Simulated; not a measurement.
# Timings for C2H5BN: PBE, CCSD(T) and more

C2H5BN has 9 atoms, and is taken here with a charge of +1 and with spin multiplicity 1. A run at the CCSD(T)/def2-TZVPP level (194 basis functions) needed 43 s, on 2 threads of an Arm Neoverse V2. Every run below took under a minute.

Neighbour distances include: C–N 1.30 Å, C–C 1.38 Å, B–C 1.46 to 1.59 Å, N–H 1.01 Å. Single points, computed with an electronic-structure code. Settings: def2-TZVPP (194 functions). Each one ran with 2 threads of an Arm Neoverse V2.

| Method | Energy (hartree) | Correlation energy (hartree) | HOMO–LUMO gap (eV) | Wall time | Notes |
| --- | --- | --- | --- | --- | --- |
| PBE-D4 | −158.34004 | – | – | 1.7 s |  |
| r²SCAN-D4 | −158.45169 | – | – | 3.5 s |  |
| B3LYP-D4 | −158.56015 | – | – | 2.5 s |  |
| PBE0-D4 | −158.35573 | – | 6.91 | 2.3 s |  |
| ωB97M-V | −158.47388 | – | – | 7.0 s |  |
| CCSD(T) | −158.18819 | −0.66434 | – | 43 s | 4 frozen orbitals |

On like hardware and at like settings, r²SCAN-D4 took about 2.0 times as long as PBE-D4, ωB97M-V about 4.1 times and CCSD(T) about 25 times.

The CCSD(T) run was launched with `dft run in.yaml --threads 2 --pin off --events-out ev --progress --plain --max-ram 4352MiB`.

Times are wall-clock times, each measured once on a shared host, where other jobs can slow it. The program was a development build of December 2026, and later builds may differ in speed. Unless noted, its times include a search for a lower state from other starts. The results hold for the settings shown, and need not be converged.
